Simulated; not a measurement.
# Timings for Al4C3: PBEsol and r²SCAN

The system is a crystal of composition Al4C3. A relaxation of cell and atoms at the r²SCAN+rVV10 level (7 atoms, 8×8×8 k mesh) needed 1.7 min, on 4 threads of an Arm Neoverse N1. Every run below took under five minutes.

Starting cell: 7 atoms, space group R3m, edges of 8.981 Å, angles of 20°, 10.62 Å³ per atom. Relaxation of cell and atoms, computed with an electronic-structure code. Further output: fields on a grid. Settings: plane waves to 500 eV with PAW; an 8×8×8 k mesh; no spin polarisation. r²SCAN+rVV10 took 1.7 min on 4 threads of an Arm Neoverse N1. Result: relaxed volume 10.59 Å³/atom, no gap.

Starting cell: 7 atoms, edges of 8.938, 8.959 and 8.943 Å, angles of 20°, 19.8° and 19.7°, 10.31 Å³ per atom. Relaxation of cell and atoms, computed with an electronic-structure code. Settings: plane waves to 420 eV with PAW; a 6×6×6 k mesh; no spin polarisation. PBEsol took 91 s on 4 threads of an Arm Neoverse N1. Result: relaxed volume 11.02 Å³/atom, gap 0.13 eV.

The r²SCAN+rVV10 run was launched with `dft run input.yaml --threads 4 --pin off --max-ram 4608MiB --backend cpu --events-out ev --progress --plain --runs-dir out`.

Each time is the wall time of a single run on a shared host, where other jobs can slow it. The times of the program are those of a development build of December 2026. Gaps are read on the k mesh, which can miss the band edges. The results hold for the settings shown, and need not be converged.
